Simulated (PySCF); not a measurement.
# How long does PBE0 take for C5H10K?

C5H10K has 16 atoms, and is taken here with a charge of +1 and with spin multiplicity 1. A run at the PBE0-D3(BJ)/def2-TZVP level (248 basis functions) needed 25 s in PySCF, on 1 thread of an Arm Neoverse N1. Every run below took under a minute.

Neighbour distances: K–C 3.01 to 3.37 Å, C–C 1.35 to 1.50 Å, C–H 1.10 Å. Single points, computed with PySCF 2.14.0 (with in-house routines). Settings: def2-TZVP (248 functions); density fitting. Each one ran with 1 thread of an Arm Neoverse N1.

| Method | Energy (hartree) | HOMO–LUMO gap (eV) | Wall time |
| --- | --- | --- | --- |
| PBE-D3(BJ) | −795.88724 | 4.25 | 53 s |
| B97-2 | −796.37248 | 5.76 | 25 s |
| PBE0-D3(BJ) | −795.97063 | 5.96 | 25 s |

On like hardware and at like settings, PBE0-D3(BJ) took about 0.48 times as long as PBE-D3(BJ). A ratio under one can come from fewer iterations or a quieter host.

Times are wall-clock times, each measured once on a host shared with other jobs, which makes it rough. The results hold for the settings shown, and need not be converged.
